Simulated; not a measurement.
# AlGeSiH5O2 at 11 levels of theory: results, times and hardware

AlGeSiH5O2 has 10 atoms, and is taken here as neutral and with spin multiplicity 1. A run at the CCSD(T)/def2-TZVPP level (264 basis functions) needed 3.2 min, on 4 threads of an AMD EPYC 7B13 (Zen 3). Every run below took under five minutes.

Neighbour distances include: Ge–Si 2.40 Å, Al–Ge 2.81 Å, Ge–O 1.82 Å, Al–Si 2.44 Å. Single points, computed with an electronic-structure code. Hardware for each run: 4 threads of an AMD EPYC 7B13 (Zen 3).

| Method | Basis | Energy (hartree) | Correlation energy (hartree) | HOMO–LUMO gap (eV) | Dipole (D) | Wall time | Notes |
| --- | --- | --- | --- | --- | --- | --- | --- |
| LDA | def2-TZVPP (264 functions) | −2756.12921 | – | 4.22 | – | 1.4 s |  |
| revPBE-D4 | def2-TZVPP (264 functions) | −2762.28481 | – | 4.28 | – | 2.2 s |  |
| B97M-V | def2-TZVPP (264 functions) | −2762.02636 | – | 4.53 | – | 7.5 s |  |
| r²SCAN-D4 | def2-TZVPP (264 functions) | −2762.46024 | – | 4.63 | 2.32 | 4.3 s | also forces |
| HSE06-D4 | def2-TZVPP (264 functions) | −2761.91833 | – | 5.24 | – | 4.1 s |  |
| PBE0-D4 | def2-TZVPP (264 functions) | −2761.93766 | – | 6.00 | – | 3.5 s |  |
| r²SCAN0-D4 | def2-TZVPP (264 functions) | −2762.40772 | – | 6.22 | – | 6.0 s |  |
| B2PLYP | def2-TZVPP (264 functions) | −2761.88896 | – | – | – | 6.0 s | 21 frozen orbitals |
| MP2 | def2-QZVPP (493 functions) | −2760.37260 | −1.24462 | – | – | 36 s | 21 frozen orbitals |
| RPA@PBE | def2-TZVPP (264 functions) | −2760.46699 | −1.49076 | – | – | 5.5 s | 21 frozen orbitals |
| CCSD(T) | def2-TZVPP (264 functions) | −2760.05610 | −0.99338 | – | – | 3.2 min | 21 frozen orbitals |

On like hardware and at like settings, B2PLYP/def2-TZVPP took about 4.2 times as long as LDA/def2-TZVPP, RPA@PBE/def2-TZVPP about 3.8 times and CCSD(T)/def2-TZVPP about 130 times. No ratio to LDA/def2-TZVPP is drawn for r²SCAN-D4/def2-TZVPP or MP2/def2-QZVPP, since the runs differ in settings.

The CCSD(T)/def2-TZVPP run was launched with `dft run in.yaml --threads 4 --pin off --events-out ev --progress --plain --max-ram 10444MiB`.

Each time is the wall time of a single run on a shared host, where other jobs can slow it. The times of the program are those of a development build of December 2026. Unless noted, its times include a search for a lower state from other starts. The results hold for the settings shown, and need not be converged.
